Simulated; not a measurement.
Timings for C2H4FSi: PBE, CCSD(T) and more

C2H4FSi has 8 atoms, and is taken here with a charge of +1 and with spin multiplicity 1. A run at the CCSD(T)/def2-TZVPP level (191 basis functions) took 60 s, on 2 threads of an Arm Neoverse V1. Every run below took under five minutes.

Neighbour distances: Si–C 1.74 to 1.82 Å, C–F 1.27 Å, Si–H 1.47 Å, C–H 1.09 Å. Single points, computed with an electronic-structure code. Settings: def2-TZVPP (191 functions). Each run used 2 threads of an Arm Neoverse V1.

Method     Energy (hartree)  Correlation energy (hartree)  HOMO–LUMO gap (eV)  Wall time  Notes
PBE-D4     −467.29578        –                             –                   1.9 s
r²SCAN-D4  −467.52015        –                             –                   4.0 s
B3LYP-D4   −467.66655        –                             –                   2.8 s
PBE0-D4    −467.31832        –                             3.42                2.8 s
ωB97M-V    −467.54136        –                             –                   8.5 s
CCSD(T)    −466.86086        −0.73495                      –                   60 s       8 frozen orbitals

At the same numerical settings on the same kind of machine, r²SCAN-D4 took about 2.0 times as long as PBE-D4, ωB97M-V about 4.4 times and CCSD(T) about 31 times.

The CCSD(T) run was launched with:
    dft run in.yaml --threads 2 --pin off --events-out ev --progress --plain --max-ram 4352MiB

Each time is the wall time of a single run on a shared host, where other jobs can slow it. The program was a development build of December 2026, and later builds may differ in speed. Unless noted, its times include a search for a lower state from other starts. The results hold for the settings shown, and need not be converged.
